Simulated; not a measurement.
# How long does CCSD(T) take for B2NH2?

B2NH2 (SMILES [B]=NB) has 5 atoms, and is taken here as neutral and with spin multiplicity 2. A run at the CCSD(T)/def2-TZVP level (105 basis functions) finished in 16 s, on 2 threads of an Arm Neoverse N1. Every run below took under a minute.

Neighbour distances: B–N 1.25 to 1.40 Å, B–H 1.19 Å. Single points, computed with an electronic-structure code. Settings: unrestricted. Each one ran with 2 threads of an Arm Neoverse N1.

| Method | Basis | Energy (hartree) | Correlation energy (hartree) | Dipole (D) | Wall time | Notes |
| --- | --- | --- | --- | --- | --- | --- |
| PBE0 | def2-TZVPD (129 functions) | −105.48184 | – | 1.30 | 3.9 s | also forces |
| CCSD(T) | def2-TZVP (105 functions) | −105.37080 | −0.38900 | – | 16 s | 3 frozen orbitals |

No ratio is drawn from the two times, since the runs differ in settings.

Another geometry was used too. Neighbour distances: B–N 1.26 to 1.39 Å, B–H 1.17 Å. Single point, computed with an electronic-structure code. Settings: def2-SVP (52 functions); unrestricted; no search from other starts. r²SCAN-D4 took 1.6 s on 2 threads of an Arm Neoverse N1. Result: energy −105.44133 hartree.

The CCSD(T)/def2-TZVP run was launched with `dft run input.yaml --threads 2 --pin off --max-ram 4350MiB --events-out events.jsonl --progress --plain --runs-dir runs`.

Each time is the wall time of a single run on a host shared with other jobs, which makes it rough. The times of the program are those of a development build of December 2026. Unless noted, its times include a search for a lower state from other starts. Results belong to these settings; their convergence is not shown here.
